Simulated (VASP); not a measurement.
# What PBE and r²SCAN cost for Au2TeO2

The system is a crystal of composition Au2TeO2. A run at the r²SCAN+SOC level (5 atoms, 6×6×6 k mesh) needed 20 min in VASP, with 1 MPI rank on an Intel Xeon.

Cell: 5 atoms, space group I4/mmm, edges of 3.713, 3.713 and 6.436 Å, angles of 73.2°, 73.2° and 90°, 16.20 Å³ per atom. Single point with forces, stress, populations and fields on a grid, computed with VASP 6.6.1. Settings: plane waves to 660 eV with PAW (Au, O, Te); a 6×6×6 k mesh; noncollinear spin. r²SCAN+SOC took 20 min with 1 MPI rank on an Intel Xeon. Result: pressure 8.9 GPa, largest force 1.521 eV/Å.

The forces show that the atoms are well away from equilibrium. The time of r²SCAN+SOC includes a first step with PBE, which took 5.3 min.

Another cell: 5 atoms, space group I4/mmm, edges of 3.630, 3.630 and 6.291 Å, angles of 73.2°, 73.2° and 90°, 15.14 Å³ per atom. Single point with forces and stress, computed with VASP 6.6.1. Settings: plane waves to 600 eV with PAW (Au, O, Te); a 10×10×10 k mesh; no spin polarisation. PBE took 2.9 min with 1 MPI rank on an AMD EPYC (Zen 5). Result: no gap, pressure 24.4 GPa, largest force 3.222 eV/Å.

The forces show that the atoms are well away from equilibrium.

Each step of the r²SCAN+SOC run was launched with `mpirun -np 1 vasp_ncl > vasp.out`.

Times are wall-clock times, each measured once on a shared host, where other jobs can slow it. Results belong to these settings; their convergence is not shown here.
